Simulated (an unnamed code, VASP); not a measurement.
PbO: results and run times by method

The system is a slab of composition PbO. A run at the HSE06 level (2 atoms, 6×6×1 k mesh) needed 87 s in the unnamed code, on 4 threads of an Arm Neoverse V2.

Cell: 2 atoms, edges of 3.540, 3.540 and 25.638 Å, angles of 90°, 90° and 120°. Single points with forces, stress and bands on a path, run with the unnamed code. Settings: no spin polarisation. Hardware for each run: 4 threads of an Arm Neoverse V2.

Method  Basis        k mesh   Gap (eV)  Largest force (eV/Å)  Wall time  Notes
PBE     PAW, 420 eV  12×12×1  1.87      0.299                 4.1 s
r²SCAN  PAW, 500 eV  12×12×1  2.27      0.003                 8.6 s      also fields on a grid
HF      PAW, 420 eV  6×6×1    7.66      0.855                 95 s
HSE06   PAW, 420 eV  6×6×1    2.70      0.221                 87 s
PBE0    PAW, 420 eV  6×6×1    3.40      0.230                 85 s       also fields on a grid

With matching settings and hardware, HSE06 took about as long as HF. No ratio to HF is drawn for PBE0, since the runs differ in settings.

The cell is the same as above. Single points with forces and stress, computed with VASP 6.6.1. Settings: no spin polarisation. Hardware for each run: 1 MPI rank on an AMD EPYC (Zen 5).

Method  Basis                  k mesh   Gap (eV)  Largest force (eV/Å)
PBE     PAW (O, Pb_d), 520 eV  12×12×1  1.85      0.325
r²SCAN  PAW (O, Pb_d), 580 eV  12×12×1  2.25      0.080
HF      PAW (O, Pb_d), 520 eV  6×6×1    7.63      0.758
PBE0    PAW (O, Pb_d), 520 eV  6×6×1    3.39      0.181

The starting cell is the same as above. Relaxation of the atoms and part of the cell, computed with the unnamed code. Settings: plane waves to 420 eV with PAW; a 6×6×1 k mesh; no spin polarisation. HSE06 took 3.2 min on 4 threads of an Arm Neoverse V2. Result: gap 2.66 eV.

Another structure of this composition, at the start: 2 atoms, edges of 3.617, 3.617 and 24.600 Å, angles of 90°, 90° and 120°. Relaxations of the atoms and part of the cell, computed with the unnamed code. Settings: a 12×12×1 k mesh; no spin polarisation. Each one ran with 4 threads of an Arm Neoverse V2.

Method  Basis        Gap (eV)  Wall time  Notes
LDA     PAW, 420 eV  1.91      17 s       also fields on a grid
r²SCAN  PAW, 500 eV  2.27      24 s

No ratio is drawn from the two times, since the runs differ in settings.

The HSE06 (single point) run was launched with:
    dft run input.yaml --threads 4 --pin off --max-ram 5529MiB --backend cpu --events-out ev --progress --plain --runs-dir out

Each time is the wall time of a single run on a shared host, where other jobs can slow it. The unnamed code was a development build of December 2026, and later builds may differ in speed. Gaps lie between the cell's highest filled and lowest empty level on the k mesh. The results hold for the settings shown, and need not be converged.
